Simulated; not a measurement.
# C5H5ClF2: results and run times by method

C5H5ClF2 (SMILES C=C(Cl)CC(F)=CF) has 13 atoms, and is taken here as neutral and with spin multiplicity 1. A run at the r²SCAN-D4/def2-SVP level (141 basis functions) needed 1.9 s, on 4 threads of an Arm Neoverse V2. Every run below took under ten seconds.

Neighbour distances: C–Cl 1.74 Å, C–F 1.34 to 1.35 Å, C–C 1.32 to 1.50 Å, C–H 1.07 to 1.10 Å. Single points, computed with an electronic-structure code. Each run used 4 threads of an Arm Neoverse V2.

| Method | Basis | Energy (hartree) | Wall time | Notes |
| --- | --- | --- | --- | --- |
| r²SCAN-D4 | def2-SVP (141 functions) | −852.69376 | 1.9 s | no search from other starts |
| HF | STO-3G (49 functions) | −840.50545 | 0.18 s |  |

No cost ratio is given, since the runs differ in settings.

The r²SCAN-D4/def2-SVP run was launched with `dft run input.yaml --threads 4 --pin off --max-ram 7830MiB --events-out events.jsonl --progress --plain --runs-dir runs`.

Each time is the wall time of a single run on a host shared with other jobs, which makes it rough. The times of the program are those of a development build of December 2026. Unless noted, its times include a search for a lower state from other starts. The results hold for the settings shown, and need not be converged.
